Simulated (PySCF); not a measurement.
# How long does B3LYP take for CeH3S3?

CeH3S3 has 7 atoms, and is taken here with a charge of +1 and with spin multiplicity 1. A run at the B3LYP level (99 basis functions) took 8.0 s in PySCF, on 2 threads of an Arm Neoverse V1, building on an earlier run.

Neighbour distances: Ce–S 2.51 Å, S–H 1.36 Å. Single points with forces, computed with PySCF 2.14.0. Settings: Ce lcecp-2-SVP with ECP46, S def2-SVP, H def2-SVP (99 functions); density fitting; started from an earlier run. Each run used 2 threads of an Arm Neoverse V1.
- PBE: 12 s; energy −1233.94472 hartree, HOMO–LUMO gap 3.32 eV
- B3LYP: 8.0 s; energy −1234.49103 hartree, HOMO–LUMO gap 4.57 eV

No cost ratio is given, because of a start from an earlier run.

The B3LYP run was launched with `OMP_NUM_THREADS=2 python run.py`.

Each time is the wall time of a single run on a shared host, where other jobs can slow it. The results hold for the settings shown, and need not be converged.
